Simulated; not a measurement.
# How long does HSE06 take for Si10SbO24?

The system is a supercell of composition Si10SbO24. A run at the HSE06 level (35 atoms, 1×1×1 shifted k mesh) finished in 32 s, on one NVIDIA H100 GPU and 4 threads of an AMD EPYC 7R13 (Zen 3).

Cell: 35 atoms, edges of 9.902, 9.902 and 5.443 Å, angles of 90°, 90° and 120°, 13.20 Å³ per atom. Single points with forces, populations and analysis of states, run with an electronic-structure code. Settings: a 1×1×1 shifted k mesh; spin-polarised; symmetry off; total moment held.
- r²SCAN (plane waves to 500 eV with PAW): 36 s on 4 threads of an AMD EPYC 7R13 (Zen 3); gap 1.04 eV, largest force 0.977 eV/Å, net moment 1.00 μB
- HSE06 (plane waves to 420 eV with PAW): 32 s on one NVIDIA H100 GPU and 4 threads of an AMD EPYC 7R13 (Zen 3); gap 2.57 eV, largest force 1.263 eV/Å, net moment 1.00 μB

No ratio is drawn from the two times, since the runs differ in hardware and settings. The forces show that the atoms are well away from equilibrium.

The HSE06 run was launched with `dft run in.yaml --threads 4 --pin off --max-ram 42750MiB --runs-dir r --events-out ev --progress --plain --backend cuda --devices 0, --max-vram 37GiB`.

Each time is the wall time of a single run on a host shared with other jobs, which makes it rough. Other jobs may have used the GPU too. The times of the program are those of a development build of December 2026. With spin, its times can include a search for a lower state. Gaps lie between the cell's highest filled and lowest empty level on the k mesh. The 1×1×1 mesh is coarse, and a denser one would cost more. The results hold for the settings shown, and need not be converged.
